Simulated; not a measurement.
# The cost of calculations on SnSi2H2Cl

SnSi2H2Cl has 6 atoms, and is taken here with a charge of +1 and with spin multiplicity 1. A run at the r²SCAN-D4/def2-SVP level (90 basis functions) needed 3.3 s, on 1 thread of an Arm Neoverse V2. Every run below took under ten seconds.

Neighbour distances include: Sn–Cl 2.54 Å, Sn–Si 2.87 Å, Si–Cl 2.56 Å, Si–Si 2.22 Å. Single points, run with an electronic-structure code. Each one ran with 1 thread of an Arm Neoverse V2.

| Method | Basis | Energy (hartree) | HOMO–LUMO gap (eV) | Wall time | Notes |
| --- | --- | --- | --- | --- | --- |
| r²SCAN-D4 | def2-SVP (90 functions) | −1253.97664 | 0.85 | 3.3 s | no search from other starts; core potential |
| HF | STO-3G (56 functions) | −6989.91470 | – | 1.5 s |  |

No ratio is drawn from the two times, since the runs differ in settings.

The r²SCAN-D4/def2-SVP run was launched with `dft run input.yaml --threads 1 --pin off --max-ram 2610MiB --events-out events.jsonl --progress --plain --runs-dir runs`.

Each time is the wall time of a single run on a shared host, where other jobs can slow it. The times of the program are those of a development build of December 2026. Unless noted, its times include a search for a lower state from other starts. The results hold for the settings shown, and need not be converged.
